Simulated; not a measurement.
GaAlSi2H3: results and run times by method

GaAlSi2H3 has 7 atoms, and is taken here with a charge of +1 and with spin multiplicity 1. A run at the r²SCAN-D4/def2-SVP level (101 basis functions) took 1.5 s, on 1 thread of an AMD EPYC 9R45 (Zen 5). Every run below took under ten seconds.

Neighbour distances: Ga–Al 2.89 Å, Si–Si 2.33 Å, Al–Si 2.39 to 2.71 Å, Si–H 1.48 to 1.50 Å. No bond of normal length joins GaAlSi2H2 and H, which come within 1.90 Å. Single points, run with an electronic-structure code. Each run used 1 thread of an AMD EPYC 9R45 (Zen 5).

Method     Basis                     Energy (hartree)  HOMO–LUMO gap (eV)  Wall time  Notes
r²SCAN-D4  def2-SVP (101 functions)  −2747.11700       0.80                1.5 s      no search from other starts
HF         STO-3G (48 functions)     −2712.39867       –                   1.6 s

No cost ratio is given, since the runs differ in settings.

The r²SCAN-D4/def2-SVP run was launched with:
    dft run input.yaml --threads 1 --pin off --max-ram 2610MiB --events-out events.jsonl --progress --plain --runs-dir runs

Each time is the wall time of a single run on a shared host, where other jobs can slow it. The program was a development build of December 2026, and later builds may differ in speed. Unless noted, its times include a search for a lower state from other starts. Results belong to these settings; their convergence is not shown here.
